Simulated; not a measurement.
# What PBEsol and r²SCAN cost for Ba2CaTi3O9

The system is a crystal of composition Ba2CaTi3O9. A relaxation of cell and atoms at the r²SCAN level (15 atoms, 6×6×4 k mesh) took 82 s, on 2 threads of an Intel Xeon 6975P-C (Granite Rapids). Every run below took under five minutes.

Starting cell: 15 atoms, space group P-3m1, edges of 5.581, 5.581 and 6.836 Å, angles of 90°, 90° and 120°, 12.29 Å³ per atom. Relaxation of cell and atoms, computed with an electronic-structure code. Further output: fields on a grid. Settings: plane waves to 500 eV with PAW; a 6×6×4 k mesh; no spin polarisation. r²SCAN took 82 s on 2 threads of an Intel Xeon 6975P-C (Granite Rapids). Result: relaxed volume 12.32 Å³/atom, gap 2.20 eV.

Starting cell: 15 atoms, space group P-3m1, edges of 5.553, 5.553 and 6.801 Å, angles of 90°, 90° and 120°, 12.11 Å³ per atom. Relaxation of cell and atoms, computed with an electronic-structure code. Settings: plane waves to 420 eV with PAW; a 6×6×4 k mesh; no spin polarisation. PBEsol took 72 s on 2 threads of an Arm Neoverse V2. Result: relaxed volume 12.13 Å³/atom, gap 1.82 eV.

The r²SCAN run was launched with `dft run input.yaml --threads 2 --pin off --max-ram 5120MiB --backend cpu --events-out ev --progress --plain --runs-dir out`.

Each time is the wall time of a single run on a shared host, where other jobs can slow it. The program was a development build of December 2026, and later builds may differ in speed. Gaps are read on the k mesh, which can miss the band edges. The results hold for the settings shown, and need not be converged.
